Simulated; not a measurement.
# What PBEsol and r²SCAN cost for CaLa2Te4

The system is a crystal of composition CaLa2Te4. A relaxation of cell and atoms at the r²SCAN+rVV10 level (7 atoms, 6×6×6 k mesh) took 3.3 min, on 4 threads of an Arm Neoverse V1.

Starting cell: 7 atoms, space group R-3m, edges of 13.019 Å, angles of 23.2°, 42.78 Å³ per atom. Relaxation of cell and atoms, computed with an electronic-structure code. Further output: fields on a grid. Settings: plane waves to 500 eV with PAW; a 6×6×6 k mesh; no spin polarisation. r²SCAN+rVV10 took 3.3 min on 4 threads of an Arm Neoverse V1. Result: relaxed volume 43.98 Å³/atom, gap 1.19 eV.

Starting cell: 7 atoms, space group R-3m, edges of 14.843 Å, angles of 17.2°, 35.56 Å³ per atom. Relaxation of cell and atoms, computed with an electronic-structure code. Settings: plane waves to 420 eV with PAW; a 6×6×6 k mesh; no spin polarisation. PBEsol took 2.5 min on 4 threads of an Arm Neoverse V1. Result: relaxed volume 42.78 Å³/atom, gap 0.90 eV.

The r²SCAN+rVV10 run was launched with `dft run input.yaml --threads 4 --pin off --max-ram 4608MiB --backend cpu --events-out ev --progress --plain --runs-dir out`.

Times are wall-clock times, each measured once on a host shared with other jobs, which makes it rough. The times of the program are those of a development build of December 2026. Gaps are read on the k mesh, which can miss the band edges. Results belong to these settings; their convergence is not shown here.
